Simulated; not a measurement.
# How long does CCSD(T) take for C2H6LiN?

C2H6LiN has 10 atoms, and is taken here as neutral and with spin multiplicity 1. A run at the CCSD(T)/def2-TZVPP level (196 basis functions) finished in 64 s, on 2 threads of an Arm Neoverse V1. Every run below took under five minutes.

Neighbour distances include: C–N 1.52 Å, C–C 1.51 Å, Li–N 1.96 Å, Li–C 1.99 to 2.34 Å. Single points, computed with an electronic-structure code. Settings: def2-TZVPP (196 functions). Each run used 2 threads of an Arm Neoverse V1.
- PBE-D4: 2.1 s; energy −141.92981 hartree
- r²SCAN-D4: 4.3 s; energy −142.04008 hartree
- B3LYP-D4: 2.6 s; energy −142.15248 hartree
- PBE0-D4: 2.8 s; energy −141.94919 hartree, HOMO–LUMO gap 3.99 eV
- ωB97M-V: 9.5 s; energy −142.04950 hartree
- CCSD(T) (3 frozen orbitals): 64 s; energy −141.82788 hartree, correlation energy −0.67979 hartree

At the same numerical settings on the same kind of machine, r²SCAN-D4 took about 2.0 times as long as PBE-D4, ωB97M-V about 4.4 times and CCSD(T) about 30 times.

The CCSD(T) run was launched with `dft run in.yaml --threads 2 --pin off --events-out ev --progress --plain --max-ram 4352MiB`.

Each time is the wall time of a single run on a host shared with other jobs, which makes it rough. The program was a development build of December 2026, and later builds may differ in speed. Unless noted, its times include a search for a lower state from other starts. Results belong to these settings; their convergence is not shown here.
